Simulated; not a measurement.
# Timings for C32H12F4FeN8: PBE, MP2 and more

C32H12F4FeN8 has 57 atoms, and is taken here as neutral and with spin multiplicity 5, which need not be its ground state. A run at the MP2/def2-SVP level (707 basis functions) took 65 s, on one NVIDIA H100 GPU and 4 threads of an AMD EPYC 7R13 (Zen 3), building on an earlier run.

Neighbour distances include: Fe–N 1.94 Å, C–F 1.34 Å, C–N 1.31 to 1.40 Å, C–C 1.40 to 1.46 Å. Single points, run with an electronic-structure code. Settings: unrestricted; no search from other starts. Each run used one NVIDIA H100 GPU and 4 threads of an AMD EPYC 7R13 (Zen 3).

| Method | Basis | Energy (hartree) | Correlation energy (hartree) | Wall time | Notes |
| --- | --- | --- | --- | --- | --- |
| PBE-D4 | def2-SVP (707 functions) | −3323.82509 | – | 20 s | density fitting; started from an earlier run |
| B97M-V | def2-SVP (707 functions) | −3325.81754 | – | 86 s | density fitting; started from an earlier run |
| r²SCAN-D4 | def2-SVP (707 functions) | −3325.21163 | – | 23 s | density fitting; started from an earlier run |
| HF | STO-3G (250 functions) | −3275.15211 | – | 22 s |  |
| PBE0-D4 | def2-SVP (707 functions) | −3323.84827 | – | 23 s | density fitting; started from an earlier run |
| ωB97X-V | def2-SVP (707 functions) | −3325.50347 | – | 75 s | density fitting; started from an earlier run |
| MP2 | def2-SVP (707 functions) | −3319.05295 | −6.10389 | 65 s | 49 frozen orbitals; started from an earlier run |

No ratio to PBE-D4/def2-SVP is drawn for the higher levels, because of different settings or a start from an earlier run. ⟨S²⟩ of the unrestricted determinant reaches 11.60, against 6.00 for a pure spin state.

The MP2/def2-SVP run was launched with `dft run in.yaml --threads 4 --pin off --events-out ev --progress --plain --max-ram 66560MiB --backend cuda --devices 0, --max-vram 37GiB`.

Each time is the wall time of a single run on a host shared with other jobs, which makes it rough. Other jobs may have used the GPU too. The times of the program are those of a development build of December 2026. The results hold for the settings shown, and need not be converged.
